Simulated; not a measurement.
# CH7BO2Si at 11 levels of theory: results, times and hardware

CH7BO2Si (SMILES C[SiH](O)BO) has 12 atoms, and is taken here as neutral and with spin multiplicity 1. A run at the CCSD(T)/def2-TZVPP level (264 basis functions) finished in 3.1 min, on 4 threads of an Arm Neoverse V2. Every run below took under five minutes.

Neighbour distances include: Si–O 1.66 Å, Si–C 1.86 Å, B–Si 2.03 Å, B–O 1.35 Å. Single points, computed with an electronic-structure code. Each run used 4 threads of an Arm Neoverse V2.

| Method | Basis | Energy (hartree) | Correlation energy (hartree) | HOMO–LUMO gap (eV) | Dipole (D) | Wall time | Notes |
| --- | --- | --- | --- | --- | --- | --- | --- |
| LDA | def2-TZVPP (264 functions) | −504.37204 | – | 3.80 | – | 1.7 s |  |
| BLYP-D4 | def2-TZVPP (264 functions) | −507.24737 | – | 4.07 | – | 2.2 s |  |
| B97M-V | def2-TZVPP (264 functions) | −507.19100 | – | 4.51 | – | 9.5 s |  |
| r²SCAN-D4 | def2-TZVPP (264 functions) | −507.15711 | – | 4.54 | 2.36 | 4.6 s | also forces |
| HSE06-D4 | def2-TZVPP (264 functions) | −506.91645 | – | 5.47 | – | 3.3 s |  |
| PBE0-D4 | def2-TZVPP (264 functions) | −506.93488 | – | 6.25 | – | 3.0 s |  |
| ωB97X-V | def2-TZVPP (264 functions) | −507.18621 | – | 10.80 | – | 7.5 s |  |
| PBE-QIDH | def2-TZVPP (264 functions) | −506.81606 | – | – | – | 5.5 s | 9 frozen orbitals |
| MP2 | def2-QZVPP (508 functions) | −506.45131 | −0.94637 | – | – | 24 s | 9 frozen orbitals |
| RPA@PBE | def2-TZVPP (264 functions) | −506.87571 | −1.44902 | – | – | 7.0 s | 9 frozen orbitals |
| CCSD(T) | def2-TZVPP (264 functions) | −506.44077 | −0.95551 | – | – | 3.1 min | 9 frozen orbitals |

With matching settings and hardware, PBE-QIDH/def2-TZVPP took about 3.2 times as long as LDA/def2-TZVPP, RPA@PBE/def2-TZVPP about 4.1 times and CCSD(T)/def2-TZVPP about 110 times. No ratio to LDA/def2-TZVPP is drawn for r²SCAN-D4/def2-TZVPP or MP2/def2-QZVPP, since the runs differ in settings.

Times are wall-clock times, each measured once on a shared host, where other jobs can slow it. The program was a development build of December 2026, and later builds may differ in speed. Unless noted, its times include a search for a lower state from other starts. Results belong to these settings; their convergence is not shown here.
